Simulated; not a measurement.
# What PBE and PBE0 cost for Cd9S8Cl2

Cd9S8Cl2 has 19 atoms, and is taken here as neutral and with spin multiplicity 3, which need not be its ground state. A run at the PBE0-D4/def2-TZVP level (730 basis functions) finished in 28 s, on one NVIDIA H100 GPU and 2 threads of an AMD EPYC 7R13 (Zen 3). Every run below took under a minute.

Neighbour distances: Cd–Cd 3.14 to 3.53 Å, Cd–Cl 2.51 to 2.81 Å, Cd–S 2.34 to 3.02 Å. Single points, run with an electronic-structure code. Settings: unrestricted; no search from other starts; density fitting; core potential. Hardware for each run: one NVIDIA H100 GPU and 2 threads of an AMD EPYC 7R13 (Zen 3).

| Method | Basis | Energy (hartree) | Wall time | Notes |
| --- | --- | --- | --- | --- |
| PBE-D4 | def2-TZVP (730 functions) | −5615.02359 | 19 s | started from an earlier run |
| HF | def2-TZVPD (820 functions) | −5601.76779 | 16 s |  |
| PBE0-D4 | def2-TZVP (730 functions) | −5615.24104 | 28 s |  |

No ratio to PBE-D4/def2-TZVP is drawn for PBE0-D4/def2-TZVP, since the runs differ in settings.

The PBE0-D4/def2-TZVP run was launched with `dft run in.yaml --threads 2 --pin off --events-out ev --progress --plain --max-ram 22528MiB --backend cuda --devices 0, --max-vram 18GiB`.

Each time is the wall time of a single run on a shared host, where other jobs can slow it. Other jobs may have used the GPU too. The times of the program are those of a development build of December 2026. Results belong to these settings; their convergence is not shown here.
